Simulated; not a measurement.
# AlBSiH5O: results and run times by method

AlBSiH5O has 9 atoms, and is taken here with a charge of +1 and with spin multiplicity 1. A run at the CCSD(T)/def2-TZVPP level (216 basis functions) took 32 s, on 2 threads of an Intel Xeon 6975P-C (Granite Rapids). Every run below took under a minute.

Neighbour distances include: Al–Si 2.82 Å, Si–O 1.92 Å, B–O 1.39 Å, Si–H 1.49 Å. Single points, computed with an electronic-structure code. Settings: def2-TZVPP (216 functions). Each one ran with 2 threads of an Intel Xeon 6975P-C (Granite Rapids).
- PBE-D4: 2.0 s; energy −634.38374 hartree
- r²SCAN-D4: 3.0 s; energy −634.67518 hartree
- B3LYP-D4: 2.7 s; energy −634.86474 hartree
- PBE0-D4: 2.8 s; energy −634.44253 hartree, HOMO–LUMO gap 3.87 eV
- ωB97M-V: 6.5 s; energy −634.72102 hartree
- CCSD(T) (12 frozen orbitals): 32 s; energy −633.71494 hartree, correlation energy −0.56977 hartree

At the same numerical settings on the same kind of machine, r²SCAN-D4 took about 1.5 times as long as PBE-D4, ωB97M-V about 3.3 times and CCSD(T) about 16 times.

The CCSD(T) run was launched with `dft run in.yaml --threads 2 --pin off --events-out ev --progress --plain --max-ram 4352MiB`.

Each time is the wall time of a single run on a shared host, where other jobs can slow it. The program was a development build of December 2026, and later builds may differ in speed. Unless noted, its times include a search for a lower state from other starts. Results belong to these settings; their convergence is not shown here.
